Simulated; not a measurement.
# C3H6F3GaO: results and run times by method

C3H6F3GaO has 14 atoms, and is taken here as neutral and with spin multiplicity 1. A run at the CCSD(T)/def2-SVP level (160 basis functions) took 5.6 min, on 2 threads of an AMD EPYC (Zen 3). Every run below took under ten minutes.

Neighbour distances include: Ga–O 2.29 Å, Ga–C 1.96 to 1.98 Å, C–F 1.35 to 1.36 Å, C–O 1.48 Å. Single points, run with an electronic-structure code. Each run used 2 threads of an AMD EPYC (Zen 3).
- MP2 (def2-TZVPP, 349 functions; 16 frozen orbitals): 47 s; energy −2415.44361 hartree, correlation energy −1.72260 hartree
- CCSD(T) (def2-SVP, 160 functions; 16 frozen orbitals): 5.6 min; energy −2414.31312 hartree, correlation energy −1.43818 hartree

No ratio is drawn from the two times, since the runs differ in settings.

Another geometry was used too. Neighbour distances include: Ga–O 2.12 Å, Ga–C 2.01 to 2.06 Å, C–F 1.33 to 1.38 Å, C–O 1.48 Å. Single point, computed with an electronic-structure code. Settings: def2-SVP (160 functions); no search from other starts. r²SCAN-D4 took 11 s on 2 threads of an AMD EPYC (Zen 3). Result: energy −2416.64965 hartree, HOMO–LUMO gap 6.31 eV.

The CCSD(T)/def2-SVP run was launched with `dft run input.yaml --threads 2 --pin off --max-ram 5220MiB --events-out events.jsonl --progress --plain --runs-dir runs`.

Times are wall-clock times, each measured once on a shared host, where other jobs can slow it. The times of the program are those of a development build of December 2026. Unless noted, its times include a search for a lower state from other starts. Results belong to these settings; their convergence is not shown here.
